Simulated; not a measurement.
# CH2B2OS: results and run times by method

CH2B2OS has 7 atoms, and is taken here as neutral and with spin multiplicity 1. A run at the CCSD(T)/def2-TZVPP level (194 basis functions) took 83 s, on 2 threads of an Intel Xeon Platinum 8259CL (Cascade Lake). Every run below took under five minutes.

Neighbour distances include: S–O 1.48 Å, B–S 1.77 to 2.08 Å, B–C 1.40 to 1.48 Å, B–B 1.71 Å. Single points, computed with an electronic-structure code. Settings: def2-TZVPP (194 functions). Hardware for each run: 2 threads of an Intel Xeon Platinum 8259CL (Cascade Lake).
- PBE-D4: 3.2 s; energy −562.05815 hartree
- r²SCAN-D4: 6.5 s; energy −562.30762 hartree
- B3LYP-D4: 5.5 s; energy −562.45058 hartree
- PBE0-D4: 5.0 s; energy −562.08917 hartree, HOMO–LUMO gap 5.58 eV
- ωB97M-V: 13 s; energy −562.33957 hartree
- CCSD(T) (9 frozen orbitals): 83 s; energy −561.58525 hartree, correlation energy −0.82629 hartree

On like hardware and at like settings, r²SCAN-D4 took about 2.0 times as long as PBE-D4, ωB97M-V about 3.9 times and CCSD(T) about 26 times.

The CCSD(T) run was launched with `dft run in.yaml --threads 2 --pin off --events-out ev --progress --plain --max-ram 4352MiB`.

Times are wall-clock times, each measured once on a host shared with other jobs, which makes it rough. The program was a development build of December 2026, and later builds may differ in speed. Unless noted, its times include a search for a lower state from other starts. The results hold for the settings shown, and need not be converged.
